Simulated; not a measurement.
# C5H10Si: results and run times by method

C5H10Si (SMILES C#CC(C)(C)[SiH3]) has 16 atoms, and is taken here as neutral and with spin multiplicity 1. A run at the CCSD(T)/def2-SVP level (138 basis functions) finished in 26 s, on 2 threads of an Intel Xeon Platinum 8259CL (Cascade Lake). Every run below took under a minute.

Neighbour distances: Si–C 1.92 Å, C–C 1.21 to 1.54 Å, Si–H 1.49 to 1.50 Å, C–H 1.07 to 1.10 Å. Single points, computed with an electronic-structure code. Each run used 2 threads of an Intel Xeon Platinum 8259CL (Cascade Lake).
- PBE0 (def2-SVPD, 204 functions; also forces): 9.9 s; energy −485.37601 hartree, HOMO–LUMO gap 7.64 eV, dipole 0.73 D
- MP2 (def2-TZVPP, 337 functions; 10 frozen orbitals): 17 s; energy −485.06776 hartree, correlation energy −0.96104 hartree
- CCSD(T) (def2-SVP, 138 functions; 10 frozen orbitals): 26 s; energy −484.68165 hartree, correlation energy −0.88989 hartree

No ratio to PBE0/def2-SVPD is drawn for MP2/def2-TZVPP or CCSD(T)/def2-SVP, since the runs differ in settings.

Another geometry was used too. Neighbour distances: Si–C 1.92 Å, C–C 1.20 to 1.53 Å, Si–H 1.46 to 1.47 Å, C–H 1.05 to 1.09 Å. Single point, computed with an electronic-structure code. Settings: def2-SVP (138 functions); no search from other starts. r²SCAN-D4 took 3.0 s on 2 threads of an Intel Xeon Platinum 8259CL (Cascade Lake). Result: energy −485.57703 hartree, HOMO–LUMO gap 6.53 eV.

The CCSD(T)/def2-SVP run was launched with `dft run input.yaml --threads 2 --pin off --max-ram 5220MiB --events-out events.jsonl --progress --plain --runs-dir runs`.

Each time is the wall time of a single run on a host shared with other jobs, which makes it rough. The times of the program are those of a development build of December 2026. Unless noted, its times include a search for a lower state from other starts. Results belong to these settings; their convergence is not shown here.
